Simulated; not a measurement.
# K2TaNbO6: results and run times by method

The system is a crystal of composition K2TaNbO6. A relaxation of cell and atoms at the r²SCAN level (10 atoms, 4×4×4 k mesh) took 23 s, on 1 thread of a virtual AMD Turin (Zen 5). Every run below took under a minute.

Starting cell: 10 atoms, space group Fm-3m, edges of 5.720 Å, angles of 60°, 13.23 Å³ per atom. Relaxations of cell and atoms, computed with an electronic-structure code. Settings: no spin polarisation.
- PBE (plane waves to 420 eV with PAW; 6×6×6 mesh; also fields on a grid): 31 s on 1 thread of an Intel Xeon Platinum 8488C (Sapphire Rapids); relaxed volume 13.05 Å³/atom, gap 1.81 eV
- r²SCAN (plane waves to 500 eV with PAW; 4×4×4 mesh): 23 s on 1 thread of a virtual AMD Turin (Zen 5); relaxed volume 12.74 Å³/atom, gap 2.24 eV

No cost ratio is given, since the runs differ in hardware and settings.

The r²SCAN run was launched with `dft run input.yaml --threads 1 --pin off --max-ram 3072MiB --backend cpu --events-out ev --progress --plain --runs-dir out`.

Times are wall-clock times, each measured once on a shared host, where other jobs can slow it. The program was a development build of December 2026, and later builds may differ in speed. Gaps are read on the k mesh, which can miss the band edges. The results hold for the settings shown, and need not be converged.
